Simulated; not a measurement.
# How long does CCSD(T) take for BSi2HCl?

BSi2HCl (SMILES Cl[Si]1=[Si]B1) has 5 atoms, and is taken here as neutral and with spin multiplicity 2. A run at the CCSD(T)/def2-SVP level (73 basis functions) needed 11 s, on 1 thread of an Intel Xeon Platinum 8259CL (Cascade Lake).

Neighbour distances: Si–Cl 2.07 Å, Si–Si 2.18 Å, B–Si 1.94 to 1.98 Å, B–H 1.21 Å. Single points, run with an electronic-structure code. Settings: unrestricted. Hardware for each run: 1 thread of an Intel Xeon Platinum 8259CL (Cascade Lake).

| Method | Basis | Energy (hartree) | Correlation energy (hartree) | Dipole (D) | Wall time | Notes |
| --- | --- | --- | --- | --- | --- | --- |
| PBE0 | def2-TZVPD (178 functions) | −1064.19281 | – | 0.41 | 18 s | also forces |
| MP2 | def2-TZVPP (171 functions) | −1063.09207 | −0.49343 | – | 25 s | 16 frozen orbitals |
| CCSD(T) | def2-SVP (73 functions) | −1062.65193 | −0.44200 | – | 11 s | 16 frozen orbitals |

No ratio to PBE0/def2-TZVPD is drawn for MP2/def2-TZVPP or CCSD(T)/def2-SVP, since the runs differ in settings.

Another geometry was used too. Neighbour distances: Si–Cl 2.09 Å, Si–Si 2.25 Å, B–Si 1.90 to 1.93 Å, B–H 1.17 Å. Single point, computed with an electronic-structure code. Settings: def2-SVP (73 functions); unrestricted; no search from other starts. r²SCAN-D4 took 4.5 s on 1 thread of an Intel Xeon Platinum 8259CL (Cascade Lake). Result: energy −1064.13735 hartree.

The CCSD(T)/def2-SVP run was launched with `dft run input.yaml --threads 1 --pin off --max-ram 2610MiB --events-out events.jsonl --progress --plain --runs-dir runs`.

Times are wall-clock times, each measured once on a shared host, where other jobs can slow it. The times of the program are those of a development build of December 2026. Unless noted, its times include a search for a lower state from other starts. Results belong to these settings; their convergence is not shown here.
